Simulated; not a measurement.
# Timings for C2H3AlSn: r²SCAN and PBE0

C2H3AlSn (SMILES [CH]1=[CH][Sn][AlH]1) has 7 atoms, and is taken here as neutral and with spin multiplicity 3, which need not be its ground state. A run at the PBE0/def2-TZVPD level (200 basis functions) finished in 25 s, on 1 thread of an Intel Xeon Platinum 8259CL (Cascade Lake).

Neighbour distances include: Al–Sn 2.69 Å, Sn–C 2.23 Å, Al–C 1.95 Å, C–C 1.37 Å. Single point, run with an electronic-structure code. Settings: def2-TZVPD (200 functions); unrestricted; core potential. PBE0 took 25 s on 1 thread of an Intel Xeon Platinum 8259CL (Cascade Lake). Result: energy −534.47421 hartree.

Another geometry was used too. Neighbour distances include: Al–Sn 2.68 Å, Sn–C 2.23 Å, Al–C 2.00 Å, C–C 1.36 Å. Single point, run with an electronic-structure code. Settings: def2-SVP (87 functions); unrestricted; no search from other starts; core potential. r²SCAN-D4 took 5.7 s on 1 thread of an Intel Xeon Platinum 8259CL (Cascade Lake). Result: energy −534.51760 hartree.

The PBE0/def2-TZVPD run was launched with `dft run input.yaml --threads 1 --pin off --max-ram 2610MiB --events-out events.jsonl --progress --plain --runs-dir runs`.

Each time is the wall time of a single run on a shared host, where other jobs can slow it. The program was a development build of December 2026, and later builds may differ in speed. Unless noted, its times include a search for a lower state from other starts. Results belong to these settings; their convergence is not shown here.
